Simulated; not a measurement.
# Si3H5F: results and run times by method

Si3H5F (SMILES F[SiH2][SiH2][SiH]) has 9 atoms, and is taken here as neutral and with spin multiplicity 3, which need not be its ground state. A run at the r²SCAN-D4/def2-SVP level (93 basis functions) took 7.8 s, on 1 thread of an Intel Xeon at 2.5 GHz (Skylake/Cascade Lake).

Neighbour distances: Si–Si 2.26 to 2.30 Å, Si–F 1.62 Å, Si–H 1.46 to 1.49 Å. Single points, computed with an electronic-structure code. Settings: unrestricted. Each one ran with 1 thread of an Intel Xeon at 2.5 GHz (Skylake/Cascade Lake).

| Method | Basis | Energy (hartree) | Wall time | Notes |
| --- | --- | --- | --- | --- |
| r²SCAN-D4 | def2-SVP (93 functions) | −970.80562 | 7.8 s | no search from other starts |
| HF | STO-3G (37 functions) | −957.69246 | 0.75 s |  |

No cost ratio is given, since the runs differ in settings.

The r²SCAN-D4/def2-SVP run was launched with `dft run input.yaml --threads 1 --pin off --max-ram 2610MiB --events-out events.jsonl --progress --plain --runs-dir runs`.

Times are wall-clock times, each measured once on a host shared with other jobs, which makes it rough. The times of the program are those of a development build of December 2026. Unless noted, its times include a search for a lower state from other starts. Results belong to these settings; their convergence is not shown here.
